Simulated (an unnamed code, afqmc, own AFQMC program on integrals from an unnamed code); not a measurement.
# The cost of calculations on GaAlPH

GaAlPH has 4 atoms, and is taken here as neutral and with spin multiplicity 1. A run at the CCSDT(Q)/cc-pVTZ level (125 basis functions) needed 10 s in the unnamed code, on one NVIDIA H100 GPU and 2 threads of an AMD EPYC 7R13 (Zen 3).

Neighbour distances: Ga–P 2.37 Å, Al–P 2.11 Å, Al–H 1.58 Å. Single points, computed with the unnamed code.

| Method | Basis | Energy (hartree) | Correlation energy (hartree) | HOMO–LUMO gap (eV) | Dipole (D) | Wall time | Hardware | Notes |
| --- | --- | --- | --- | --- | --- | --- | --- | --- |
| PBE | cc-pVDZ (68 functions) | −2508.61797 | – | 2.07 | – | 2.0 s | 1 thread, Arm Neoverse V1 |  |
| r²SCAN | cc-pVDZ (68 functions) | −2509.13069 | – | – | 2.42 | 5.0 s | 1 thread, Arm Neoverse V1 | also forces |
| HF | 6-31G (57 functions) | −2506.07271 | – | 7.58 | 3.55 | 3.1 s | 1 thread, Arm Neoverse V1 | also forces |
| B3LYP | cc-pVDZ (68 functions) | −2509.28978 | – | – | – | 2.4 s | 1 thread, Arm Neoverse V1 |  |
| BHLYP | cc-pVDZ (68 functions) | −2509.17153 | – | – | – | 2.9 s | 1 thread, Arm Neoverse V1 |  |
| CAM-B3LYP | cc-pVDZ (68 functions) | −2509.31531 | – | – | – | 3.0 s | 1 thread, Arm Neoverse V1 |  |
| B2PLYP | cc-pVDZ (68 functions) | −2508.53330 | – | – | – | 4.1 s | 1 thread, Arm Neoverse V1 | 24 frozen orbitals |
| MP2 | cc-pVDZ (68 functions) | −2506.71022 | −0.26106 | – | – | 8.0 s | 1 thread, Arm Neoverse V1 | no frozen orbitals; also forces |
| RPA@PBE | cc-pVDZ (68 functions) | −2506.81972 | −0.40748 | – | – | 4.0 s | 1 thread, Arm Neoverse V1 | 24 frozen orbitals |
| MRCISD+Q(8,8) | cc-pVDZ (68 functions) | −2506.71419 | – | – | – | 45 s | 1 thread, Arm Neoverse V1 | frozen core |
| BCCD | cc-pVDZ (68 functions) | −2506.71876 | −0.26960 | – | – | 2.2 s | 1 thread, Arm Neoverse V1 | 19 frozen orbitals |
| BCCD(T) | cc-pVDZ (68 functions) | −2506.71487 | −0.26572 | – | – | 2.0 s | 1 thread, Arm Neoverse V1 | 24 frozen orbitals |
| CCSDT(Q) | cc-pVDZ (68 functions) | −2506.71734 | −0.26818 | – | – | 15 s | 1 thread, Arm Neoverse V1 | 24 frozen orbitals |
| CCSDT(Q) | cc-pVTZ (125 functions) | −2506.86227 | −0.32192 | – | – | 10 s | 1 × NVIDIA H100 + 2 threads, AMD EPYC 7R13 (Zen 3) | 24 frozen orbitals |

At the same numerical settings on the same kind of machine, MRCISD+Q(8,8)/cc-pVDZ took about 22 times as long as PBE/cc-pVDZ, BCCD(T)/cc-pVDZ about as long and CCSDT(Q)/cc-pVDZ about 7.3 times. No ratio to PBE/cc-pVDZ is drawn for r²SCAN/cc-pVDZ, MP2/cc-pVDZ or CCSDT(Q)/cc-pVTZ, since the runs differ in hardware or settings.

The geometry is the same as above. Single point, run with afqmc (an in-house AFQMC program). Settings: cc-pVDZ (68 functions); 12 correlated electrons; integrals made beforehand; AFQMC/HF (phaseless, with the HF trial state; statistical error 2.15 millihartree). Result: energy −2506.71738 hartree.

The CCSDT(Q)/cc-pVTZ run was launched with `dft run in.yaml --threads 2 --pin off --events-out ev --progress --plain --max-ram 24576MiB --backend cuda --devices 0, --max-vram 18GiB`.

Each time is the wall time of a single run on a shared host, where other jobs can slow it. Other jobs may have used the GPU too. The times of the unnamed code are those of a development build of December 2026. Unless noted, its times include a search for a lower state from other starts. The results hold for the settings shown, and need not be converged.
